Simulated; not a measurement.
# The cost of calculations on C4H9Al

C4H9Al (SMILES CCC=[CH][AlH2]) has 14 atoms, and is taken here as neutral and with spin multiplicity 1. A run at the CCSD(T)/def2-TZVPP level (292 basis functions) finished in 3.8 min, on 4 threads of an Arm Neoverse V1. Every run below took under five minutes.

Neighbour distances: Al–C 1.93 Å, C–C 1.34 to 1.53 Å, Al–H 1.59 Å, C–H 1.09 to 1.10 Å. Single points, run with an electronic-structure code. Each one ran with 4 threads of an Arm Neoverse V1.

| Method | Basis | Energy (hartree) | Correlation energy (hartree) | HOMO–LUMO gap (eV) | Dipole (D) | Wall time | Notes |
| --- | --- | --- | --- | --- | --- | --- | --- |
| PBE-D4 | def2-TZVPP (292 functions) | −399.94188 | – | 4.32 | 1.70 | 3.2 s | also forces |
| r²SCAN-D4 | def2-TZVPP (292 functions) | −400.17187 | – | 4.77 | 1.71 | 6.5 s | also forces |
| B3LYP-D4 | def2-TZVPP (292 functions) | −400.35249 | – | 5.74 | 1.59 | 6.0 s | also forces |
| PBE0-D4 | def2-TZVPP (292 functions) | −399.99260 | – | 6.17 | – | 3.4 s |  |
| ωB97X-V | def2-TZVPP (292 functions) | −400.21556 | – | 10.38 | – | 9.5 s |  |
| B2PLYP | def2-TZVPP (292 functions) | −400.03097 | – | – | – | 7.0 s | 9 frozen orbitals |
| MP2 | def2-QZVPP (568 functions) | −399.48426 | −0.80328 | – | – | 33 s | 9 frozen orbitals |
| CCSD(T) | def2-TZVPP (292 functions) | −399.51069 | −0.84411 | – | – | 3.8 min | 9 frozen orbitals |

With matching settings and hardware, r²SCAN-D4/def2-TZVPP took about 2.1 times as long as PBE-D4/def2-TZVPP, and B3LYP-D4/def2-TZVPP about 1.9 times. No ratio to PBE-D4/def2-TZVPP is drawn for the other higher levels, since the runs differ in settings.

The CCSD(T)/def2-TZVPP run was launched with `dft run in.yaml --threads 4 --pin off --events-out ev --progress --plain --max-ram 10444MiB`.

Times are wall-clock times, each measured once on a shared host, where other jobs can slow it. The times of the program are those of a development build of December 2026. Unless noted, its times include a search for a lower state from other starts. Results belong to these settings; their convergence is not shown here.
